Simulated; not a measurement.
The cost of calculations on Cu14Ge

The system is a supercell of composition Cu14Ge. A run at the r²SCAN level (15 atoms, 4×4×4 k mesh) needed 39 s, on 8 threads of an Arm Neoverse V2.

Cell: 15 atoms, edges of 6.288 Å, angles of 109.5°, 12.76 Å³ per atom. Single points with forces, run with an electronic-structure code. Settings: a 4×4×4 k mesh; no spin polarisation. Each run used 8 threads of an Arm Neoverse V2.

Method  Basis                         Gap (eV)  Largest force (eV/Å)  Wall time
LDA     PAW (an earlier set), 420 eV  none      0.123                 26 s
PBEsol  PAW (an earlier set), 420 eV  none      0.067                 27 s
r²SCAN  PAW (an earlier set), 500 eV  none      0.052                 39 s

No ratio to LDA is drawn for r²SCAN, since the runs differ in settings.

The r²SCAN run was launched with:
    dft run input.yaml --threads 8 --pin off --max-ram 18841MiB --backend cpu --events-out ev --progress --plain --runs-dir out

Times are wall-clock times, each measured once on a host shared with other jobs, which makes it rough. The times of the program are those of a development build of December 2026. The results hold for the settings shown, and need not be converged.
